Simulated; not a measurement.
# Timings for RbKS2: PBE and r²SCAN

The system is a crystal of composition RbKS2. A relaxation of the atoms at the r²SCAN level (4 atoms, 7×7×7 k mesh) took 24 s, on 2 threads of an AMD EPYC 9R45 (Zen 5), building on an earlier run. Every run below took under a minute.

Starting cell: 4 atoms, space group R-3m, edges of 4.313, 4.313 and 8.142 Å, angles of 74.6°, 90° and 60°, 31.22 Å³ per atom. Relaxation of the atoms, run with an electronic-structure code. Further output: DOS, Bader charges, populations and fields on a grid. Settings: plane waves to 500 eV with PAW; a 7×7×7 k mesh; no spin polarisation; started from an earlier run. r²SCAN took 24 s on 2 threads of an AMD EPYC 9R45 (Zen 5). Result: no gap.

Another cell: 4 atoms, space group R-3m, edges of 4.158, 4.158 and 8.231 Å, angles of 75.4°, 90° and 60°, 29.46 Å³ per atom. Single point with forces and stress, run with an electronic-structure code. Settings: plane waves to 420 eV with PAW; a 5×5×5 k mesh; no spin polarisation. PBE took 2.2 s on 1 thread of an Arm Neoverse V2. Result: no gap, pressure 4.9 GPa, largest force 1.046 eV/Å.

The forces show that the atoms are well away from equilibrium.

The r²SCAN run was launched with `dft run input.yaml --threads 2 --pin off --max-ram 3584MiB --backend cpu --events-out ev --progress --plain --runs-dir out`.

Each time is the wall time of a single run on a shared host, where other jobs can slow it. The program was a development build of December 2026, and later builds may differ in speed. Results belong to these settings; their convergence is not shown here.
